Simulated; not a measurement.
# The cost of calculations on B13

B13 has 13 atoms, and is taken here with a charge of +1 and with spin multiplicity 1. A run at the PBE0-D4/def2-TZVP level (403 basis functions) finished in 13 s, on 4 threads of an Arm Neoverse V2, building on an earlier run. Every run below took under a minute.

Neighbour distances: B–B 1.53 to 1.94 Å. Single points, run with an electronic-structure code. Settings: def2-TZVP (403 functions); no search from other starts; started from an earlier run. Each one ran with 4 threads of an Arm Neoverse V2.
- PBE-D4 (also forces): 13 s; energy −322.04414 hartree, HOMO–LUMO gap 0.62 eV
- r²SCAN-D4: 16 s; energy −322.31949 hartree, HOMO–LUMO gap 0.81 eV
- PBE0-D4: 13 s; energy −322.07173 hartree, HOMO–LUMO gap 2.06 eV

No ratio to PBE-D4 is drawn for r²SCAN-D4 or PBE0-D4, since the runs differ in settings.

The PBE0-D4 run was launched with `dft run in.yaml --threads 4 --pin off --events-out ev --progress --plain --max-ram 6963MiB`.

Times are wall-clock times, each measured once on a shared host, where other jobs can slow it. The program was a development build of December 2026, and later builds may differ in speed. Results belong to these settings; their convergence is not shown here.
